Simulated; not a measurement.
# B2GeH at 13 levels of theory: results, times and hardware

B2GeH has 4 atoms, and is taken here as neutral and with spin multiplicity 4, which need not be its ground state. A run at the CCSDT(Q)/cc-pVDZ level (60 basis functions) took 3.8 min, on 1 thread of an Intel Xeon at 2.5 GHz. Every run below took under five minutes.

Neighbour distances: B–Ge 1.87 to 2.13 Å, B–B 1.56 Å, B–H 1.18 Å. Single points, run with an electronic-structure code.

| Method | Basis | Energy (hartree) | Correlation energy (hartree) | Wall time | Hardware | Notes |
| --- | --- | --- | --- | --- | --- | --- |
| LDA | cc-pVDZ (60 functions) | −2123.32046 | – | 21 s | 1 thread, Intel Xeon at 2.5 GHz | unrestricted |
| PBE | cc-pVDZ (60 functions) | −2126.66295 | – | 37 s | 1 thread, Intel Xeon at 2.5 GHz | unrestricted |
| r²SCAN | cc-pVDZ (60 functions) | −2127.01988 | – | 44 s | 1 thread, Intel Xeon at 2.5 GHz | unrestricted |
| HF | cc-pVDZ (60 functions) | −2125.09294 | – | 26 s | 1 thread, Intel Xeon at 2.5 GHz | unrestricted |
| B3LYP | cc-pVDZ (60 functions) | −2127.10550 | – | 22 s | 1 thread, Intel Xeon at 2.5 GHz | unrestricted |
| PBE0 | cc-pVDZ (60 functions) | −2126.72543 | – | 19 s | 1 thread, Intel Xeon at 2.5 GHz | unrestricted |
| ωB97M-V | cc-pVDZ (60 functions) | −2126.91122 | – | 53 s | 1 thread, Intel Xeon at 2.5 GHz | unrestricted |
| PBE-QIDH | cc-pVDZ (60 functions) | −2126.30810 | – | 36 s | 1 thread, Intel Xeon at 2.5 GHz | 16 frozen orbitals; unrestricted |
| MP2 | cc-pVDZ (60 functions) | −2142.43279 | −0.20910 | 27 s | 1 thread, Intel Xeon at 2.5 GHz | 11 frozen orbitals; unrestricted; scalar-relativistic |
| RPA@PBE | cc-pVDZ (60 functions) | −2125.44115 | −0.37798 | 41 s | 1 thread, Intel Xeon at 2.5 GHz | 16 frozen orbitals; unrestricted |
| CCSD(T) | cc-pVTZ (117 functions) | −2125.45836 | −0.29325 | 19 s | 1 × NVIDIA H100 + 2 threads, AMD EPYC 7R13 (Zen 3) | 16 frozen orbitals; restricted open-shell; also forces |
| CCSDT(Q) | cc-pVDZ (60 functions) | −2125.33690 | −0.25285 | 3.8 min | 1 thread, Intel Xeon at 2.5 GHz | 16 frozen orbitals; restricted open-shell |

No ratio to PBE/cc-pVDZ is drawn for the higher levels, because of different hardware or settings or searches for a lower state. Some correlated runs don't start from the lowest Hartree–Fock determinant. A busy host probably lengthened the runs of LDA/cc-pVDZ and HF/cc-pVDZ.

Another geometry was used too. Neighbour distances: B–Ge 2.02 to 2.12 Å, B–B 1.68 Å, B–H 1.19 Å. Single points, computed with an electronic-structure code.

| Method | Basis | Energy (hartree) | Wall time | Hardware | Notes |
| --- | --- | --- | --- | --- | --- |
| PBE | cc-pVTZ (117 functions) | −2126.76656 | 3.4 s | 1 × NVIDIA H100 + 2 threads, AMD EPYC 7R13 (Zen 3) | unrestricted |
| MRCISD+Q(7,5) | STO-3G (29 functions) | −2100.97244 | 8.0 s | 1 thread, Intel Xeon at 2.5 GHz | restricted open-shell |

No cost ratio is given, since the runs differ in hardware and settings.

The CCSDT(Q)/cc-pVDZ run was launched with `dft run in.yaml --threads 1 --pin off --events-out ev --progress --plain --max-ram 2393MiB`.

Times are wall-clock times, each measured once on a host shared with other jobs, which makes it rough. Other jobs may have used the GPU too. The program was a development build of December 2026, and later builds may differ in speed. Unless noted, its times include a search for a lower state from other starts. The results hold for the settings shown, and need not be converged.
